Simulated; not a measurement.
# Timings for CH6B3F: LDA, CCSD(T) and more

CH6B3F (SMILES BCB(B)F) has 11 atoms, and is taken here as neutral and with spin multiplicity 1. A run at the CCSD(T)/def2-TZVPP level (239 basis functions) took 9.5 min, on 2 threads of an Arm Neoverse V1. Every run below took under ten minutes.

Neighbour distances include: B–F 1.34 Å, B–C 1.55 to 1.58 Å, B–B 1.68 Å, C–H 1.09 to 1.10 Å. Single points, run with an electronic-structure code. Each run used 2 threads of an Arm Neoverse V1.

| Method | Basis | Energy (hartree) | Correlation energy (hartree) | HOMO–LUMO gap (eV) | Dipole (D) | Wall time | Notes |
| --- | --- | --- | --- | --- | --- | --- | --- |
| LDA | def2-TZVPP (239 functions) | −214.27867 | – | 3.38 | – | 1.9 s |  |
| BLYP-D4 | def2-TZVPP (239 functions) | −216.12532 | – | 3.66 | – | 3.7 s |  |
| B97M-V | def2-TZVPP (239 functions) | −216.18850 | – | 4.22 | – | 14 s |  |
| r²SCAN-D4 | def2-TZVPP (239 functions) | −216.06490 | – | 4.23 | 1.20 | 7.0 s | also forces |
| HSE06-D4 | def2-TZVPP (239 functions) | −215.91919 | – | 5.19 | – | 4.3 s |  |
| PBE0-D4 | def2-TZVPP (239 functions) | −215.93225 | – | 5.98 | – | 4.0 s |  |
| r²SCANh-D4 | def2-TZVPP (239 functions) | −216.05797 | – | 5.09 | – | 6.5 s |  |
| B2PLYP | def2-TZVPP (239 functions) | −216.01502 | – | – | – | 8.0 s | 5 frozen orbitals |
| MP2 | def2-QZVPP (465 functions) | −215.72548 | −0.76600 | – | – | 34 s | 5 frozen orbitals |
| RPA@PBE | def2-TZVPP (239 functions) | −216.12227 | −1.22342 | – | – | 9.0 s | 5 frozen orbitals |
| CCSD(T) | def2-TZVPP (239 functions) | −215.73657 | −0.78700 | – | – | 9.5 min | 5 frozen orbitals |

With matching settings and hardware, B2PLYP/def2-TZVPP took about 4.3 times as long as LDA/def2-TZVPP, RPA@PBE/def2-TZVPP about 4.9 times and CCSD(T)/def2-TZVPP about 310 times. No ratio to LDA/def2-TZVPP is drawn for r²SCAN-D4/def2-TZVPP or MP2/def2-QZVPP, since the runs differ in settings.

The CCSD(T)/def2-TZVPP run was launched with `dft run in.yaml --threads 2 --pin off --events-out ev --progress --plain --max-ram 4352MiB`.

Each time is the wall time of a single run on a host shared with other jobs, which makes it rough. The times of the program are those of a development build of December 2026. Unless noted, its times include a search for a lower state from other starts. Results belong to these settings; their convergence is not shown here.
